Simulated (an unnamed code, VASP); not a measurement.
Zr8O15Br: results and run times by method

The system is a supercell of composition Zr8O15Br with a charge of +1 per cell. A run at the r²SCAN level (24 atoms, 3×3×3 k mesh) finished in 6.9 min in VASP, on one NVIDIA H100 GPU and 4 MPI ranks on an AMD EPYC 7R13 (Zen 3).

Cell: 24 atoms, edges of 7.443, 6.791 and 7.319 Å, angles of 63.5°, 65.4° and 61.7°, 11.73 Å³ per atom. Single point with forces, stress and field gradients, run with VASP 6.6.1. Settings: plane waves to 580 eV with PAW (Br, O, Zr_sv); a 3×3×3 k mesh; no spin polarisation. r²SCAN took 6.9 min on one NVIDIA H100 GPU and 4 MPI ranks on an AMD EPYC 7R13 (Zen 3). Result: largest force 0.109 eV/Å.

The time of r²SCAN includes a first step with PBE, which took 3.2 min. A busy host probably lengthened the run of r²SCAN.

Another structure of this composition, at the start: 24 atoms, edges of 7.170 Å, angles of 60°, 10.86 Å³ per atom. Relaxation of the atoms, computed with the unnamed code. Further output: populations, fields on a grid and field gradients. Settings: plane waves to 420 eV with PAW; a 3×3×3 k mesh; no spin polarisation; PBE. Result: gap 3.06 eV.

Each step of the r²SCAN run was launched with:
    mpirun -np 4 vasp_std > vasp.out

Each time is the wall time of a single run on a host shared with other jobs, which makes it rough. Other jobs may have used the GPU too. Gaps lie between the cell's highest filled and lowest empty level on the k mesh. The results hold for the settings shown, and need not be converged.
